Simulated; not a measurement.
C4H7FOSe: results and run times by method

C4H7FOSe (SMILES CC1OC(F)C[Se]1) has 14 atoms, and is taken here as neutral and with spin multiplicity 1. A run at the CCSD(T)/def2-SVP level (151 basis functions) finished in 40 s, on 4 threads of an Arm Neoverse V2. Every run below took under a minute.

Neighbour distances include: C–Se 1.97 to 2.03 Å, C–F 1.40 Å, C–O 1.38 to 1.42 Å, C–C 1.52 to 1.53 Å. Single points, computed with an electronic-structure code. Hardware for each run: 4 threads of an Arm Neoverse V2.

Method   Basis                       Energy (hartree)  Correlation energy (hartree)  Wall time  Notes
MP2      def2-TZVPP (332 functions)  −2731.24684       −1.43357                      8.4 s      15 frozen orbitals
CCSD(T)  def2-SVP (151 functions)    −2730.36653       −1.23981                      40 s       15 frozen orbitals

No ratio is drawn from the two times, since the runs differ in settings.

Another geometry was used too. Neighbour distances include: C–Se 1.97 to 2.01 Å, C–F 1.38 Å, C–O 1.37 to 1.40 Å, C–C 1.52 to 1.53 Å. Single point, run with an electronic-structure code. Settings: def2-SVP (151 functions); no search from other starts. r²SCAN-D4 took 1.9 s on 4 threads of an Arm Neoverse V2. Result: energy −2732.53466 hartree.

The CCSD(T)/def2-SVP run was launched with:
    dft run input.yaml --threads 4 --pin off --max-ram 7830MiB --events-out events.jsonl --progress --plain --runs-dir runs

Each time is the wall time of a single run on a shared host, where other jobs can slow it. The times of the program are those of a development build of December 2026. Unless noted, its times include a search for a lower state from other starts. The results hold for the settings shown, and need not be converged.
